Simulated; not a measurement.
# Timings for GaB3As4: PBE, HSE06 and more

The system is a crystal of composition GaB3As4. A run at the HSE06 level (8 atoms, 6×6×6 k mesh) needed 4.7 min, on 4 threads of an AMD EPYC 9B45 (Zen 5). Every run below took under five minutes.

Cell: 8 atoms, space group R3m, edges of 11.881 Å, angles of 17.1°, 15.78 Å³ per atom. Single points with forces, stress and bands on a path, run with an electronic-structure code. Settings: no spin polarisation. Each run used 4 threads of an AMD EPYC 9B45 (Zen 5).
- PBE (plane waves to 420 eV with PAW; 8×8×8 mesh; also fields on a grid): 5.6 s; gap 0.03 eV, pressure 2.3 GPa, largest force 0.304 eV/Å
- r²SCAN (plane waves to 500 eV with PAW; 8×8×8 mesh): 8.4 s; gap 0.23 eV, pressure 0.0 GPa, largest force 0.002 eV/Å
- HSE06 (plane waves to 420 eV with PAW; 6×6×6 mesh): 4.7 min; gap 0.69 eV, pressure −0.5 GPa, largest force 0.156 eV/Å

No ratio to PBE is drawn for r²SCAN or HSE06, since the runs differ in settings.

Starting cell: 8 atoms, space group R3m, edges of 11.983 Å, angles of 17°, 16.09 Å³ per atom. Relaxation of cell and atoms, computed with an electronic-structure code. Settings: plane waves to 500 eV with PAW; an 8×8×8 k mesh; no spin polarisation. r²SCAN took 31 s on 4 threads of an AMD EPYC 9B45 (Zen 5). Result: relaxed volume 15.78 Å³/atom, gap 0.23 eV.

The HSE06 run was launched with `dft run input.yaml --threads 4 --pin off --max-ram 6451MiB --backend cpu --events-out ev --progress --plain --runs-dir out`.

Each time is the wall time of a single run on a shared host, where other jobs can slow it. The times of the program are those of a development build of December 2026. Gaps are read on the k mesh, which can miss the band edges. Results belong to these settings; their convergence is not shown here.
